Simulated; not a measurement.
# What PBE and r²SCAN cost for ZrTi2

The system is a crystal of composition ZrTi2. A relaxation of cell and atoms at the r²SCAN level (3 atoms, 14×14×14 k mesh) took 6.9 min, on 1 thread of an Arm Neoverse V2. Every run below took under ten minutes.

Starting cell: 3 atoms, space group Immm, edges of 3.007, 4.252 and 5.208 Å, angles of 114.1°, 106.8° and 90°, 19.22 Å³ per atom. Relaxation of cell and atoms, computed with an electronic-structure code. Settings: plane waves to 500 eV with PAW; a 14×14×14 k mesh; no spin polarisation. r²SCAN took 6.9 min on 1 thread of an Arm Neoverse V2. Result: relaxed volume 19.37 Å³/atom, no gap.

Starting cell: 3 atoms, space group Immm, edges of 3.005, 4.250 and 5.206 Å, angles of 114.1°, 106.8° and 90°, 19.20 Å³ per atom. Relaxation of cell and atoms, run with an electronic-structure code. Settings: plane waves to 420 eV with PAW; a 14×14×14 k mesh; no spin polarisation. PBE took 4.2 min on 1 thread of an AMD EPYC 7R43 (Zen 3). Result: relaxed volume 19.35 Å³/atom, no gap.

The r²SCAN run was launched with `dft run input.yaml --threads 1 --pin off --max-ram 2560MiB --backend cpu --events-out ev --progress --plain --runs-dir out`.

Times are wall-clock times, each measured once on a host shared with other jobs, which makes it rough. The program was a development build of December 2026, and later builds may differ in speed. Results belong to these settings; their convergence is not shown here.
